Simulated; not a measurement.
# The cost of calculations on CH5MgSi

CH5MgSi has 8 atoms, and is taken here with a charge of −1 and with spin multiplicity 1. A run at the CCSD(T)/def2-TZVPPD level (205 basis functions) took 80 s, on 2 threads of an Arm Neoverse V2. Every run below took under five minutes.

Neighbour distances: Si–C 1.82 Å, Mg–C 2.25 Å, Si–H 1.50 to 1.51 Å, C–H 1.10 Å. Single points, run with an electronic-structure code. Settings: def2-TZVPPD (205 functions). Hardware for each run: 2 threads of an Arm Neoverse V2.

| Method | Energy (hartree) | Correlation energy (hartree) | HOMO–LUMO gap (eV) | Wall time | Notes |
| --- | --- | --- | --- | --- | --- |
| PBE-D4 | −530.38058 | – | – | 2.4 s |  |
| r²SCAN-D4 | −530.62832 | – | – | 4.7 s |  |
| B3LYP-D4 | −530.77636 | – | – | 3.0 s |  |
| PBE0-D4 | −530.43573 | – | 2.61 | 2.9 s |  |
| ωB97M-V | −530.64129 | – | – | 12 s |  |
| CCSD(T) | −529.91600 | −0.58803 | – | 80 s | 7 frozen orbitals |

With matching settings and hardware, r²SCAN-D4 took about 2.0 times as long as PBE-D4, ωB97M-V about 4.8 times and CCSD(T) about 33 times. The highest filled level lies above zero in at least one run, where the extra charge is then held only by the finite basis.

The CCSD(T) run was launched with `dft run in.yaml --threads 2 --pin off --events-out ev --progress --plain --max-ram 4352MiB`.

Times are wall-clock times, each measured once on a shared host, where other jobs can slow it. The program was a development build of December 2026, and later builds may differ in speed. Unless noted, its times include a search for a lower state from other starts. Results belong to these settings; their convergence is not shown here.
